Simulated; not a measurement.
# SbP at 2 levels of theory: results, times and hardware

The system is a crystal of composition SbP. A run at the r²SCAN level (4 atoms, 12×12×12 k mesh) finished in 2.0 min, on 1 thread of an Arm Neoverse N1. Every run below took under five minutes.

Cell: 4 atoms, space group R-3m, edges of 7.704 Å, angles of 29.5°, 24.54 Å³ per atom. Single points with forces and stress, computed with an electronic-structure code. Settings: a 12×12×12 k mesh; no spin polarisation. Each run used 1 thread of an Arm Neoverse N1.

| Method | Basis | Gap (eV) | Pressure (GPa) | Largest force (eV/Å) | Wall time | Notes |
| --- | --- | --- | --- | --- | --- | --- |
| PBE | PAW, 420 eV | none | 0.0 | 0.001 | 3.4 min | also bands on a path, DOS, Bader charges, populations and fields on a grid |
| r²SCAN | PAW, 500 eV | none | −0.9 | 0.265 | 2.0 min |  |

No ratio is drawn from the two times, since the runs differ in settings.

The r²SCAN run was launched with `dft run input.yaml --threads 1 --pin off --max-ram 2560MiB --backend cpu --events-out ev --progress --plain --runs-dir out`.

Times are wall-clock times, each measured once on a host shared with other jobs, which makes it rough. The program was a development build of December 2026, and later builds may differ in speed. Results belong to these settings; their convergence is not shown here.
